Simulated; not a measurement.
# CH5ClFNOZr: results and run times by method

CH5ClFNOZr has 11 atoms, and is taken here with a charge of −1 and with spin multiplicity 2. A run at the RPA@HF/def2-TZVPP level (292 basis functions) took 21 s, on one NVIDIA H100 GPU and 2 threads of an AMD EPYC 7R13 (Zen 3). Every run below took under five minutes.

Neighbour distances include: Zr–Cl 2.66 Å, Zr–F 2.14 Å, Zr–O 2.14 Å, Zr–N 2.25 Å. The geometry need not be a minimum. Single point, computed with an electronic-structure code. Settings: def2-TZVPP (292 functions); restricted open-shell; core potential. RPA@HF (9 frozen orbitals) took 21 s on one NVIDIA H100 GPU and 2 threads of an AMD EPYC 7R13 (Zen 3). Result: energy −777.47919 hartree, correlation energy −1.62473 hartree.

A busy host probably lengthened the run of RPA@HF.

Another geometry was used too. Neighbour distances include: Zr–Cl 2.38 Å, Zr–F 1.91 Å, Zr–O 1.91 Å, Zr–N 2.01 Å. Single point with forces, run with an electronic-structure code. Settings: def2-mTZVPP (176 functions); unrestricted; core potential. PBE0-D3(BJ) took 62 s on 2 threads of an AMD EPYC 7R13 (Zen 3). Result: energy −778.09212 hartree.

The RPA@HF/def2-TZVPP run was launched with `dft run in.yaml --threads 2 --pin off --events-out ev --progress --plain --max-ram 32768MiB --backend cuda --devices 0, --max-vram 18GiB`.

Each time is the wall time of a single run on a shared host, where other jobs can slow it. Other jobs may have used the GPU too. The times of the program are those of a development build of December 2026. Unless noted, its times include a search for a lower state from other starts. The results hold for the settings shown, and need not be converged.
